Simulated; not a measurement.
# How long does PBE0 take for Al15N15H36?

Al15N15H36 has 66 atoms, and is taken here with a charge of −1 and with spin multiplicity 2. A run at the PBE0-D4/def2-SVP level (660 basis functions) finished in 23 s, on one NVIDIA H100 GPU and 4 threads of an AMD EPYC 7R13 (Zen 3). Every run below took under a minute.

Neighbour distances: Al–Al 2.97 to 2.99 Å, Al–N 1.88 to 2.00 Å, Al–H 1.60 to 1.64 Å, N–H 1.03 to 1.04 Å. Single points, run with an electronic-structure code. Settings: def2-SVP (660 functions); unrestricted; no search from other starts; density fitting. Hardware for each run: one NVIDIA H100 GPU and 4 threads of an AMD EPYC 7R13 (Zen 3).

| Method | Energy (hartree) | Wall time | Notes |
| --- | --- | --- | --- |
| BLYP-D4 | −4479.12073 | 12 s | started from an earlier run |
| PBE-D4 | −4476.25450 | 16 s | started from an earlier run |
| PBE0-D4 | −4476.70913 | 23 s |  |

No ratio to PBE-D4 is drawn for PBE0-D4, since the runs differ in settings. The highest filled level lies above zero in at least one run, where the extra charge is then held only by the finite basis.

The PBE0-D4 run was launched with `dft run in.yaml --threads 4 --pin off --events-out ev --progress --plain --max-ram 66560MiB --backend cuda --devices 0, --max-vram 37GiB`.

Each time is the wall time of a single run on a shared host, where other jobs can slow it. Other jobs may have used the GPU too. The program was a development build of December 2026, and later builds may differ in speed. The results hold for the settings shown, and need not be converged.
